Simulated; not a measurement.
# The cost of calculations on AgCl4

AgCl4 has 5 atoms, and is taken here with a charge of −1 and with spin multiplicity 3, which need not be its ground state. A run at the B2PLYP/def2-TZVPD level (224 basis functions) finished in 88 s, on 4 threads of an Arm Neoverse V1, building on an earlier run.

Neighbour distances: Ag–Cl 2.44 Å. Single points, computed with an electronic-structure code. Settings: unrestricted; no search from other starts. Each run used 4 threads of an Arm Neoverse V1.

| Method | Basis | Energy (hartree) | Wall time | Notes |
| --- | --- | --- | --- | --- |
| BLYP-D4 | def2-TZVPD (224 functions) | −1987.99302 | 7.0 s | core potential; started from an earlier run |
| PBE-D4 | def2-TZVPD (224 functions) | −1987.28559 | 6.0 s | core potential; started from an earlier run |
| r²SCAN-D4 | def2-TZVPD (224 functions) | −1987.94593 | 17 s | core potential; started from an earlier run |
| HF | STO-3G (63 functions) | −6965.12318 | 1.9 s |  |
| B3LYP-D4 | def2-TZVPD (224 functions) | −1988.12213 | 18 s | core potential; started from an earlier run |
| LC-ωPBE | def2-TZVPD (224 functions) | −1987.47514 | 25 s | core potential; started from an earlier run |
| PBE0-D4 | def2-TZVPD (224 functions) | −1987.38054 | 16 s | core potential; started from an earlier run |
| B2PLYP | def2-TZVPD (224 functions) | −1987.30945 | 88 s | 20 frozen orbitals; core potential; started from an earlier run |

No ratio to PBE-D4/def2-TZVPD is drawn for the higher levels, because of a start from an earlier run.

The B2PLYP/def2-TZVPD run was launched with `dft run in.yaml --threads 4 --pin off --events-out ev --progress --plain --max-ram 3916MiB`.

Times are wall-clock times, each measured once on a host shared with other jobs, which makes it rough. The times of the program are those of a development build of December 2026. Results belong to these settings; their convergence is not shown here.
